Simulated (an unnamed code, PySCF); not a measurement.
# The cost of calculations on C5H4ClNO

C5H4ClNO (SMILES [O-][n+]1ccc(Cl)cc1) has 12 atoms, and is taken here as neutral and with spin multiplicity 1. An NMR calculation at the PBE0/pcSseg-1 level (163 basis functions) needed 35 s in PySCF, on 1 thread of an Arm Neoverse N1.

Neighbour distances include: C–Cl 1.72 Å, N–O 1.25 Å, C–N 1.36 Å, C–C 1.37 to 1.39 Å. NMR calculations, computed with PySCF 2.14.0 (with in-house routines). Settings: density fitting. Each one ran with 1 thread of an Arm Neoverse N1.
- LDA (6-311G**, 176 functions): 42 s; mean C shielding 46.3 ppm, mean H shielding 24.16 ppm, HOMO–LUMO gap 3.20 eV
- BLYP (pcSseg-1, 163 functions; continuum solvent, chloroform): 26 s; mean C shielding 40.1 ppm, mean H shielding 24.19 ppm, HOMO–LUMO gap 3.26 eV
- PBE0 (pcSseg-1, 163 functions; also field gradients): 35 s; mean C shielding 48.4 ppm, mean H shielding 23.97 ppm, HOMO–LUMO gap 5.01 eV

No ratio to LDA/6-311G** is drawn for PBE0/pcSseg-1, since the runs differ in settings.

Neighbour distances include: C–Cl 1.72 Å, N–O 1.25 Å, C–N 1.36 Å, C–C 1.37 to 1.39 Å. Single point, computed with the unnamed code. Settings: def2-SVP (136 functions); no search from other starts. r²SCAN-D4 result: energy −782.46254 hartree.

The r²SCAN-D4/def2-SVP run was launched with `dft run input.yaml --threads 4 --pin off --max-ram 7830MiB --events-out events.jsonl --progress --plain --runs-dir runs`.

Each time is the wall time of a single run on a shared host, where other jobs can slow it. The results hold for the settings shown, and need not be converged.
